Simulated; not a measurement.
# Timings for CH5GaGeO: r²SCAN and PBE0

CH5GaGeO has 9 atoms, and is taken here as neutral and with spin multiplicity 3, which need not be its ground state. A run at the PBE0/def2-TZVPD level (230 basis functions) took 4.6 min, on 2 threads of an Arm Neoverse V2. Every run below took under five minutes.

Neighbour distances include: Ge–O 1.77 Å, Ga–O 1.79 Å, Ge–C 1.95 Å, Ge–H 1.54 Å. Single point, run with an electronic-structure code. Settings: def2-TZVPD (230 functions); unrestricted. PBE0 took 4.6 min on 2 threads of an Arm Neoverse V2. Result: energy −4117.52132 hartree.

Another geometry was used too. Neighbour distances include: Ge–O 1.75 Å, Ga–O 1.79 Å, Ge–C 1.97 Å, Ge–H 1.51 Å. Single point, run with an electronic-structure code. Settings: def2-SVP (117 functions); unrestricted; no search from other starts. r²SCAN-D4 took 9.9 s on 2 threads of an Arm Neoverse V2. Result: energy −4117.44542 hartree.

The PBE0/def2-TZVPD run was launched with `dft run input.yaml --threads 2 --pin off --max-ram 4350MiB --events-out events.jsonl --progress --plain --runs-dir runs`.

Times are wall-clock times, each measured once on a host shared with other jobs, which makes it rough. The program was a development build of December 2026, and later builds may differ in speed. Unless noted, its times include a search for a lower state from other starts. The results hold for the settings shown, and need not be converged.
